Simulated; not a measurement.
# How long does HSE06 take for BSn15O32?

The system is a supercell of composition BSn15O32 with a charge of −1 per cell. A run at the HSE06 level (48 atoms, 1×1×1 shifted k mesh) finished in 24 s, on one NVIDIA H100 GPU and 4 threads of an AMD EPYC 7R13 (Zen 3). Every run below took under a minute.

Cell: 48 atoms, edges of 9.538, 9.538 and 6.424 Å, angles of 90°, 12.18 Å³ per atom. Single points with forces, populations and analysis of states, computed with an electronic-structure code. Settings: a 1×1×1 shifted k mesh; no spin polarisation; symmetry off. Hardware for each run: one NVIDIA H100 GPU and 4 threads of an AMD EPYC 7R13 (Zen 3).
- r²SCAN (plane waves to 500 eV with PAW): 9.3 s; gap 2.71 eV, largest force 0.279 eV/Å
- HSE06 (plane waves to 420 eV with PAW): 24 s; gap 3.81 eV, largest force 0.546 eV/Å

No ratio is drawn from the two times, since the runs differ in settings.

The HSE06 run was launched with `dft run in.yaml --threads 4 --pin off --max-ram 61750MiB --runs-dir r --events-out ev --progress --plain --backend cuda --devices 0, --max-vram 37GiB`.

Times are wall-clock times, each measured once on a shared host, where other jobs can slow it. Other jobs may have used the GPU too. The times of the program are those of a development build of December 2026. Gaps lie between the cell's highest filled and lowest empty level on the k mesh. The 1×1×1 mesh is coarse, and a denser one would cost more. Results belong to these settings; their convergence is not shown here.
